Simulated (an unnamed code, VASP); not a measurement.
What PBE and PBE0 cost for LiMg

The system is a crystal of composition LiMg. A run at the PBE0 level (2 atoms, 8×8×8 k mesh) finished in 23 min in VASP, with 1 MPI rank on an Intel Xeon Platinum 8375C (Ice Lake).

Cell: 2 atoms, space group Pm-3m, edges of 3.431 Å, angles of 90°, 20.20 Å³ per atom. Single points, computed with VASP 6.6.1. Settings: no spin polarisation.

Method  Basis                    k mesh    Gap (eV)  Pressure (GPa)  Wall time  Hardware                                                 Notes
PBE     PAW (Li_sv, Mg), 520 eV  12×12×12  none      –               16 s       1 MPI rank, Intel Xeon 6975P-C (Granite Rapids)          also fields on a grid
r²SCAN  PAW (Li_sv, Mg), 830 eV  8×8×8     none      −0.5            42 s       1 MPI rank, Intel Xeon Platinum 8488C (Sapphire Rapids)  also fields on a grid
PBE0    PAW (Li_sv, Mg), 650 eV  8×8×8     none      −0.2            23 min     1 MPI rank, Intel Xeon Platinum 8375C (Ice Lake)

No ratio to PBE is drawn for r²SCAN or PBE0, since the runs differ in hardware and settings. The times of r²SCAN and PBE0 include a first step with PBE, which took 7.1 s and 9.0 s. A busy host probably lengthened the run of PBE.

Starting cell: 2 atoms, space group P4/mmm, edges of 3.378, 3.378 and 3.553 Å, angles of 90°, 20.27 Å³ per atom. Relaxations of cell and atoms, run with the unnamed code. Settings: a 16×16×16 k mesh; no spin polarisation.

Method      Basis        Relaxed volume (Å³/atom)  Gap (eV)
PBE-D3(BJ)  PAW, 420 eV  18.73                     none
r²SCAN      PAW, 500 eV  20.17                     none

Each step of the PBE0 run was launched with:
    mpirun -np 1 vasp_std > vasp.out

Times are wall-clock times, each measured once on a host shared with other jobs, which makes it rough. The results hold for the settings shown, and need not be converged.
